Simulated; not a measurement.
# The cost of calculations on C3H7BN2

C3H7BN2 (SMILES C=N[BH2-][N+]#CC) has 13 atoms, and is taken here as neutral and with spin multiplicity 1. A run at the r²SCAN-D4/def2-SVP level (119 basis functions) needed 2.3 s, on 2 threads of an Intel Xeon at 2.7 GHz. Every run below took under ten seconds.

Neighbour distances include: C–N 1.17 to 1.22 Å, C–C 1.45 Å, B–N 1.49 to 1.52 Å, C–H 1.08 to 1.15 Å. Single points, run with an electronic-structure code. Each one ran with 2 threads of an Intel Xeon at 2.7 GHz.

| Method | Basis | Energy (hartree) | Wall time | Notes |
| --- | --- | --- | --- | --- |
| r²SCAN-D4 | def2-SVP (119 functions) | −252.50255 | 2.3 s | no search from other starts |
| HF | STO-3G (37 functions) | −248.05407 | 0.31 s |  |

No cost ratio is given, since the runs differ in settings.

The r²SCAN-D4/def2-SVP run was launched with `dft run input.yaml --threads 2 --pin off --max-ram 4350MiB --events-out events.jsonl --progress --plain --runs-dir runs`.

Times are wall-clock times, each measured once on a shared host, where other jobs can slow it. The times of the program are those of a development build of December 2026. Unless noted, its times include a search for a lower state from other starts. The results hold for the settings shown, and need not be converged.
